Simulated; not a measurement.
# How long does r²SCAN0 take for C8H14?

C8H14 has 22 atoms, and is taken here with a charge of +1 and with spin multiplicity 2. A run at the r²SCAN0-D3(BJ)-ATM/def2-TZVPD level (422 basis functions) took 10 s, on one NVIDIA H100 GPU and 2 threads of an AMD EPYC 7R13 (Zen 3). Every run below took under a minute.

Neighbour distances: C–C 1.20 to 1.53 Å, C–H 1.09 to 1.10 Å. Single points, computed with an electronic-structure code. Settings: unrestricted. Hardware for each run: one NVIDIA H100 GPU and 2 threads of an AMD EPYC 7R13 (Zen 3).
- r²SCAN0-D3(BJ)-ATM (def2-TZVPD, 422 functions; no search from other starts; scalar-relativistic): 10 s; energy −312.90082 hartree
- CCSD(T) (6-31G*, 140 functions; 8 frozen orbitals): 35 s; energy −311.86809 hartree, correlation energy −1.11615 hartree

No cost ratio is given, since the runs differ in settings.

The r²SCAN0-D3(BJ)-ATM/def2-TZVPD run was launched with `dft run in.yaml --threads 2 --pin off --events-out ev --progress --plain --max-ram 22528MiB --backend cuda --devices 0, --max-vram 18GiB`.

Each time is the wall time of a single run on a shared host, where other jobs can slow it. Other jobs may have used the GPU too. The times of the program are those of a development build of December 2026. Unless noted, its times include a search for a lower state from other starts. The results hold for the settings shown, and need not be converged.
